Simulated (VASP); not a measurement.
# Timings for VGa2S4: PBE and r²SCAN

The system is a crystal of composition VGa2S4. A run at the r²SCAN level (7 atoms, 6×6×6 k mesh) took 44 min in VASP, with 1 MPI rank on an AMD EPYC (Zen 5).

Cell: 7 atoms, space group I4/mmm, edges of 7.087 Å, angles of 121.2°, 121.2° and 88°, 35.29 Å³ per atom. Single points with forces, stress and populations, computed with VASP 6.6.1. Settings: a 6×6×6 k mesh; spin-polarised.

| Method | Basis | Gap (eV) | Pressure (GPa) | Largest force (eV/Å) | Net moment (μB) | Wall time | Hardware | Notes |
| --- | --- | --- | --- | --- | --- | --- | --- | --- |
| PBE | PAW (Ga_d, S, V_sv), 520 eV | none | 0.0 | 0.014 | 1.63 | 29 min | 1 MPI rank, Intel Xeon (Emerald Rapids) | also fields on a grid |
| r²SCAN | PAW (Ga_d, S, V_sv), 550 eV | none | −0.9 | 0.195 | 1.72 | 44 min | 1 MPI rank, AMD EPYC (Zen 5) |  |

No ratio is drawn from the two times, since the runs differ in hardware and settings. The time of r²SCAN includes a first step with PBE, which took 13 min.

Each step of the r²SCAN run was launched with `mpirun -np 1 vasp_std > vasp.out`.

Each time is the wall time of a single run on a shared host, where other jobs can slow it. The results hold for the settings shown, and need not be converged.
